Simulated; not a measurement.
# What PBE0 and CCSD(T) cost for C4H6FNa

C4H6FNa has 12 atoms, and is taken here as neutral and with spin multiplicity 1. A run at the CCSD(T)/def2-SVP level (115 basis functions) took 20 s, on 2 threads of an Arm Neoverse V2. Every run below took under a minute.

Neighbour distances: Na–F 1.95 Å, Na–C 2.73 to 2.91 Å, C–C 1.34 to 1.47 Å, C–H 1.09 to 1.10 Å. Single points, computed with an electronic-structure code. Each run used 2 threads of an Arm Neoverse V2.

| Method | Basis | Energy (hartree) | Correlation energy (hartree) | HOMO–LUMO gap (eV) | Dipole (D) | Wall time | Notes |
| --- | --- | --- | --- | --- | --- | --- | --- |
| PBE0 | def2-SVPD (169 functions) | −417.55546 | – | 5.75 | 6.84 | 5.1 s | also forces |
| MP2 | def2-TZVPP (271 functions) | −417.45543 | −1.09436 | – | – | 6.9 s | 6 frozen orbitals |
| CCSD(T) | def2-SVP (115 functions) | −416.81751 | −0.81358 | – | – | 20 s | 6 frozen orbitals |

No ratio to PBE0/def2-SVPD is drawn for MP2/def2-TZVPP or CCSD(T)/def2-SVP, since the runs differ in settings.

The CCSD(T)/def2-SVP run was launched with `dft run input.yaml --threads 2 --pin off --max-ram 4350MiB --events-out events.jsonl --progress --plain --runs-dir runs`.

Each time is the wall time of a single run on a host shared with other jobs, which makes it rough. The times of the program are those of a development build of December 2026. Unless noted, its times include a search for a lower state from other starts. Results belong to these settings; their convergence is not shown here.
